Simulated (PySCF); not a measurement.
C7H10O at 2 levels of theory: results, times and hardware

C7H10O (SMILES C=CC(C)=C(C)C=O) has 18 atoms, and is taken here as neutral and with spin multiplicity 1. An NMR calculation at the CAM-B3LYP/pcSseg-1 level (186 basis functions) needed 36 s in PySCF, on 1 thread of an Arm Neoverse V1. Every run below took under a minute.

Neighbour distances: C–O 1.21 Å, C–C 1.33 to 1.50 Å, C–H 1.08 to 1.10 Å. NMR calculations, computed with PySCF 2.14.0 (with in-house routines). Settings: pcSseg-1 (186 functions); density fitting. Each one ran with 1 thread of an Arm Neoverse V1.

Method     Mean C shielding (ppm)  Mean H shielding (ppm)  HOMO–LUMO gap (eV)  Wall time  Notes
PBE        69.5                    27.21                   2.83                22 s       continuum solvent, acetonitrile
CAM-B3LYP  68.6                    27.41                   7.08                36 s       continuum solvent, acetone

No ratio is drawn from the two times, since the runs differ in settings.

Times are wall-clock times, each measured once on a shared host, where other jobs can slow it. The results hold for the settings shown, and need not be converged.
